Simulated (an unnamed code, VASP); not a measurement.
# How long does HSE06 take for BaAu2P4?

The system is a crystal of composition BaAu2P4. A run at the HSE06 level (14 atoms, 2×2×2 k mesh) finished in 2.8 min in the unnamed code, on 4 threads of an Intel Xeon Platinum 8488C (Sapphire Rapids).

Cell: 14 atoms, space group Fddd, edges of 12.049, 11.628 and 5.554 Å, angles of 80.7°, 72.2° and 27.1°, 23.29 Å³ per atom. Single points with forces, stress, DOS, Bader charges, populations and fields on a grid, computed with the unnamed code. Settings: no spin polarisation. Hardware for each run: 4 threads of an Intel Xeon Platinum 8488C (Sapphire Rapids).

| Method | Basis | k mesh | Gap (eV) | Pressure (GPa) | Largest force (eV/Å) | Wall time | Notes |
| --- | --- | --- | --- | --- | --- | --- | --- |
| r²SCAN | PAW (an earlier set), 500 eV | 6×6×6 | 0.48 | 0.0 | 0.033 | 2.5 min | also bands on a path |
| HSE06 | PAW (an earlier set), 420 eV | 2×2×2 | 0.81 | −0.3 | 0.465 | 2.8 min | also bands on a path |
| PBE0 | PAW (an earlier set), 420 eV | 2×2×2 | 1.49 | −0.4 | 0.472 | 81 s |  |

No ratio to r²SCAN is drawn for HSE06 or PBE0, since the runs differ in settings.

Starting cell: 14 atoms, space group Fddd, edges of 11.788, 11.398 and 5.502 Å, angles of 80.3°, 72.4° and 27.4°, 22.54 Å³ per atom. Relaxation of cell and atoms, computed with the unnamed code. Settings: plane waves to 500 eV with PAW (an earlier set); a 4×4×4 k mesh; no spin polarisation. r²SCAN took 3.0 min on 4 threads of an Intel Xeon Platinum 8488C (Sapphire Rapids). Result: relaxed volume 23.29 Å³/atom, gap 0.50 eV.

Cell: 14 atoms, space group Fddd, edges of 12.049, 11.628 and 5.554 Å, angles of 80.7°, 72.2° and 27.1°, 23.29 Å³ per atom. Single point with forces, stress and fields on a grid, computed with VASP 6.6.1. Settings: plane waves to 400 eV with PAW (Au, Ba_sv, P); a 2×2×2 k mesh; no spin polarisation; HSE06 (PRECFOCK = Fast). Result: gap 0.82 eV, pressure −0.4 GPa, largest force 0.504 eV/Å.

The forces show that the atoms are well away from equilibrium.

The HSE06 (unnamed code) run was launched with `dft run input.yaml --threads 4 --pin off --max-ram 10240MiB --backend cpu --events-out ev --progress --plain --runs-dir out`.

Times are wall-clock times, each measured once on a host shared with other jobs, which makes it rough. The unnamed code was a development build of December 2026, and later builds may differ in speed. Gaps are read on the k mesh, which can miss the band edges. The results hold for the settings shown, and need not be converged.
